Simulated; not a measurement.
What HF and r²SCAN cost for AlSiNH3Cl

AlSiNH3Cl has 7 atoms, and is taken here as neutral and with spin multiplicity 1. A run at the r²SCAN-D4/def2-SVP level (83 basis functions) finished in 0.76 s, on 2 threads of an Intel Xeon 6975P-C (Granite Rapids).

Neighbour distances include: Al–Cl 2.05 Å, Al–Si 2.66 Å, Si–N 1.63 Å, Al–N 2.03 Å. Single points, run with an electronic-structure code. Each one ran with 2 threads of an Intel Xeon 6975P-C (Granite Rapids).

Method     Basis                    Energy (hartree)  HOMO–LUMO gap (eV)  Wall time  Notes
r²SCAN-D4  def2-SVP (83 functions)  −1048.26115       3.35                0.76 s     no search from other starts
HF         STO-3G (35 functions)    −1034.74424       –                   0.10 s

No ratio is drawn from the two times, since the runs differ in settings.

The r²SCAN-D4/def2-SVP run was launched with:
    dft run input.yaml --threads 2 --pin off --max-ram 4350MiB --events-out events.jsonl --progress --plain --runs-dir runs

Each time is the wall time of a single run on a host shared with other jobs, which makes it rough. The program was a development build of December 2026, and later builds may differ in speed. Unless noted, its times include a search for a lower state from other starts. Results belong to these settings; their convergence is not shown here.
